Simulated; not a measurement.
What PBE and HSE06 cost for C12H26Se

C12H26Se has 39 atoms, and is taken here with a charge of −1 and with spin multiplicity 2. A run at the HSE06-D4/def2-TZVP level (576 basis functions) finished in 6.5 s, on one NVIDIA H100 GPU and 2 threads of an AMD EPYC 7R13 (Zen 3), building on an earlier run.

Neighbour distances: C–Se 1.98 Å, C–C 1.53 to 1.54 Å, Se–H 1.49 Å, C–H 1.11 Å. Single points, computed with an electronic-structure code. Settings: def2-TZVP (576 functions); unrestricted; no search from other starts; density fitting. Each one ran with one NVIDIA H100 GPU and 2 threads of an AMD EPYC 7R13 (Zen 3).

Method    Energy (hartree)  Wall time  Notes
PBE-D4    −2873.61470       4.8 s      started from an earlier run
HSE06-D4  −2873.74034       6.5 s      started from an earlier run
PBE0-D4   −2873.76620       6.5 s

No ratio to PBE-D4 is drawn for HSE06-D4 or PBE0-D4, because of different settings or a start from an earlier run. The highest filled level lies above zero in at least one run, where the extra charge is then held only by the finite basis.

The HSE06-D4 run was launched with:
    dft run in.yaml --threads 2 --pin off --events-out ev --progress --plain --max-ram 22528MiB --backend cuda --devices 0, --max-vram 18GiB

Each time is the wall time of a single run on a host shared with other jobs, which makes it rough. Other jobs may have used the GPU too. The program was a development build of December 2026, and later builds may differ in speed. Results belong to these settings; their convergence is not shown here.
